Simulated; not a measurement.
# The cost of calculations on LiBTe2

The system is a crystal of composition LiBTe2. A run at the HSE06 level (4 atoms, 6×6×4 k mesh) needed 3.0 min, on 4 threads of an Arm Neoverse N1.

Cell: 4 atoms, space group P3m1, edges of 3.901, 3.901 and 7.264 Å, angles of 90°, 90° and 120°, 23.94 Å³ per atom. Single points with forces, stress and bands on a path, run with an electronic-structure code. Settings: no spin polarisation. Each one ran with 4 threads of an Arm Neoverse N1.

| Method | Basis | k mesh | Gap (eV) | Pressure (GPa) | Largest force (eV/Å) | Wall time |
| --- | --- | --- | --- | --- | --- | --- |
| PBE | PAW, 420 eV | 12×12×4 | none | 0.0 | 0.196 | 8.7 s |
| r²SCAN | PAW, 500 eV | 12×12×4 | none | −0.4 | 0.005 | 23 s |
| HSE06 | PAW, 420 eV | 6×6×4 | none | −1.0 | 0.240 | 3.0 min |

No ratio to PBE is drawn for r²SCAN or HSE06, since the runs differ in settings.

The HSE06 run was launched with `dft run input.yaml --threads 4 --pin off --max-ram 3686MiB --backend cpu --events-out ev --progress --plain --runs-dir out`.

Times are wall-clock times, each measured once on a host shared with other jobs, which makes it rough. The program was a development build of December 2026, and later builds may differ in speed. The results hold for the settings shown, and need not be converged.
